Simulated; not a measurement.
# TiSi12O24 at 3 levels of theory: results, times and hardware

The system is a supercell of composition TiSi12O24 with a charge of +2 per cell. A run at the r²SCAN level (37 atoms, 1×1×1 shifted k mesh) took 18 s, on 8 threads of an Arm Neoverse V1. Every run below took under a minute.

Cell: 37 atoms, edges of 7.454, 7.454 and 10.042 Å, angles of 70.3°, 70.3° and 71.4°, 13.00 Å³ per atom. Single points with forces, run with an electronic-structure code. Settings: a 1×1×1 shifted k mesh; spin-polarised; total moment held. Each one ran with 8 threads of an Arm Neoverse V1.
- LDA (plane waves to 420 eV with PAW (an earlier set)): 7.6 s; gap 0.25 eV, net moment 2.00 μB
- PBE (plane waves to 550 eV with PAW (an earlier set)): 12 s; gap 0.69 eV, largest force 0.017 eV/Å, net moment 2.00 μB
- r²SCAN (plane waves to 500 eV with PAW (an earlier set)): 18 s; gap 1.46 eV, largest force 0.369 eV/Å, net moment 2.00 μB

No ratio to PBE is drawn for r²SCAN, since the runs differ in settings.

The r²SCAN run was launched with `dft run input.yaml --threads 8 --pin off --max-ram 19783MiB --backend cpu --events-out ev --progress --plain --runs-dir out`.

Each time is the wall time of a single run on a shared host, where other jobs can slow it. The program was a development build of December 2026, and later builds may differ in speed. With spin, its times can include a search for a lower state. Gaps lie between the cell's highest filled and lowest empty level on the k mesh. The 1×1×1 mesh is coarse, and a denser one would cost more. Some runs may not have reached the lowest state. The results hold for the settings shown, and need not be converged.
